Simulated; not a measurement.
# How long does CCSD(T) take for C4H6O2Si?

C4H6O2Si (SMILES OC1=C[SiH](O)C=C1) has 13 atoms, and is taken here as neutral and with spin multiplicity 1. A run at the CCSD(T)/def2-SVP level (132 basis functions) needed 14 s, on 2 threads of an Intel Xeon 6975P-C (Granite Rapids).

Neighbour distances include: Si–O 1.69 Å, Si–C 1.87 to 1.90 Å, C–O 1.36 Å, C–C 1.36 to 1.49 Å. Single points, run with an electronic-structure code. Hardware for each run: 2 threads of an Intel Xeon 6975P-C (Granite Rapids).
- MP2 (def2-TZVPP, 312 functions; 11 frozen orbitals): 9.9 s; energy −595.00083 hartree, correlation energy −1.22185 hartree
- CCSD(T) (def2-SVP, 132 functions; 11 frozen orbitals): 14 s; energy −594.37503 hartree, correlation energy −1.06432 hartree

No cost ratio is given, since the runs differ in settings.

Another geometry was used too. Neighbour distances include: Si–O 1.63 Å, Si–C 1.88 to 1.90 Å, C–O 1.36 Å, C–C 1.33 to 1.47 Å. Single point, run with an electronic-structure code. Settings: def2-SVP (132 functions); no search from other starts. r²SCAN-D4 took 1.6 s on 2 threads of an Intel Xeon 6975P-C (Granite Rapids). Result: energy −595.47327 hartree, HOMO–LUMO gap 3.22 eV.

The CCSD(T)/def2-SVP run was launched with `dft run input.yaml --threads 2 --pin off --max-ram 5220MiB --events-out events.jsonl --progress --plain --runs-dir runs`.

Each time is the wall time of a single run on a host shared with other jobs, which makes it rough. The program was a development build of December 2026, and later builds may differ in speed. Unless noted, its times include a search for a lower state from other starts. The results hold for the settings shown, and need not be converged.
